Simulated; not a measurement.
# What LDA and RPA@PBE cost for Ca6

Ca6 has 6 atoms, and is taken here with a charge of +1 and with spin multiplicity 2. A run at the RPA@PBE/def2-TZVP level (216 basis functions) finished in 18 s, on 4 threads of an Arm Neoverse V2, building on an earlier run.

Neighbour distances: Ca–Ca 3.66 to 3.92 Å. Single points, run with an electronic-structure code. Settings: unrestricted; no search from other starts. Each one ran with 4 threads of an Arm Neoverse V2.

| Method | Basis | Energy (hartree) | Correlation energy (hartree) | Wall time | Notes |
| --- | --- | --- | --- | --- | --- |
| LDA | def2-TZVP (216 functions) | −4054.27949 | – | 5.5 s | started from an earlier run |
| BLYP | def2-TZVP (216 functions) | −4065.31746 | – | 11 s | started from an earlier run |
| r²SCAN | def2-TZVP (216 functions) | −4065.05932 | – | 93 s | started from an earlier run |
| HF | STO-3G (78 functions) | −4019.88536 | – | 1.4 s |  |
| PBE0 | def2-TZVP (216 functions) | −4064.24270 | – | 27 s | started from an earlier run |
| B2PLYP | def2-TZVP (216 functions) | −4064.39445 | – | 53 s | 30 frozen orbitals; started from an earlier run |
| MP2 | def2-TZVP (216 functions) | −4061.56137 | −1.19616 | 44 s | 30 frozen orbitals; started from an earlier run |
| RPA@PBE | def2-TZVP (216 functions) | −4062.26777 | −2.01710 | 18 s | 30 frozen orbitals; started from an earlier run |

No ratio to LDA/def2-TZVP is drawn for the higher levels, because of a start from an earlier run. ⟨S²⟩ of the unrestricted determinant reaches 2.88, against 0.75 for a pure spin state.

The RPA@PBE/def2-TZVP run was launched with `dft run in.yaml --threads 4 --pin off --events-out ev --progress --plain --max-ram 4787MiB`.

Each time is the wall time of a single run on a host shared with other jobs, which makes it rough. The times of the program are those of a development build of December 2026. The results hold for the settings shown, and need not be converged.
